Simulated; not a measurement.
Cd5Se5 at 3 levels of theory: results, times and hardware

Cd5Se5 has 10 atoms, and is taken here as neutral and with spin multiplicity 1. A run at the PBE0-D4/def2-SVP level (315 basis functions) took 14 s, on 4 threads of an Intel Xeon 6975P-C (Granite Rapids), building on an earlier run.

Neighbour distances: Cd–Cd 3.46 to 3.58 Å, Cd–Se 2.45 to 2.46 Å. Single points, run with an electronic-structure code. Settings: def2-SVP (315 functions); no search from other starts; core potential; started from an earlier run. Each run used 4 threads of an Intel Xeon 6975P-C (Granite Rapids).

Method     Energy (hartree)  HOMO–LUMO gap (eV)  Dipole (D)  Wall time  Notes
PBE-D4     −12843.59203      2.72                –           4.7 s
r²SCAN-D4  −12845.63547      3.04                0.32        12 s       also forces
PBE0-D4    −12843.93218      4.40                –           14 s

No ratio to PBE-D4 is drawn for r²SCAN-D4 or PBE0-D4, because of different settings or a start from an earlier run.

The PBE0-D4 run was launched with:
    dft run in.yaml --threads 4 --pin off --events-out ev --progress --plain --max-ram 6963MiB

Times are wall-clock times, each measured once on a shared host, where other jobs can slow it. The times of the program are those of a development build of December 2026. The results hold for the settings shown, and need not be converged.
